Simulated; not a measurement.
C12H14Mn at 9 levels of theory: results, times and hardware

C12H14Mn has 27 atoms, and is taken here with a charge of +1 and with spin multiplicity 5, which need not be its ground state. A run at the RPA@PBE/def2-TZVP level (501 basis functions) needed 12 s, on one NVIDIA H100 GPU and 2 threads of an AMD EPYC 7R13 (Zen 3), building on an earlier run. Every run below took under a minute.

Neighbour distances: Mn–C 2.25 to 2.30 Å, C–C 1.42 to 1.50 Å, C–H 1.10 to 1.11 Å. Single points, run with an electronic-structure code. Settings: unrestricted; no search from other starts. Each run used one NVIDIA H100 GPU and 2 threads of an AMD EPYC 7R13 (Zen 3).

Method     Basis                      Energy (hartree)  Correlation energy (hartree)  Wall time  Notes
LDA        def2-TZVP (501 functions)  −1610.01121       –                             4.7 s      density fitting; started from an earlier run
PBE-D4     def2-TZVP (501 functions)  −1615.84945       –                             5.5 s      density fitting; started from an earlier run
r²SCAN-D4  def2-TZVP (501 functions)  −1616.39484       –                             6.0 s      density fitting; started from an earlier run
HF         STO-3G (92 functions)      −1594.58439       –                             3.8 s
B3LYP-D4   def2-TZVP (501 functions)  −1616.73068       –                             4.8 s      density fitting; started from an earlier run
PBE0-D4    def2-TZVP (501 functions)  −1615.91460       –                             6.0 s      density fitting; started from an earlier run
ωB97M-V    def2-TZVP (501 functions)  −1616.38639       –                             16 s       density fitting; started from an earlier run
MP2        def2-TZVP (501 functions)  −1614.63620       −2.31432                      8.5 s      17 frozen orbitals; started from an earlier run
RPA@PBE    def2-TZVP (501 functions)  −1615.83404       −3.71818                      12 s       17 frozen orbitals; started from an earlier run

No ratio to PBE-D4/def2-TZVP is drawn for the higher levels, because of different settings or a start from an earlier run. ⟨S²⟩ of the unrestricted determinant reaches 6.84, against 6.00 for a pure spin state.

The RPA@PBE/def2-TZVP run was launched with:
    dft run in.yaml --threads 2 --pin off --events-out ev --progress --plain --max-ram 32768MiB --backend cuda --devices 0, --max-vram 18GiB

Each time is the wall time of a single run on a host shared with other jobs, which makes it rough. Other jobs may have used the GPU too. The times of the program are those of a development build of December 2026. Results belong to these settings; their convergence is not shown here.
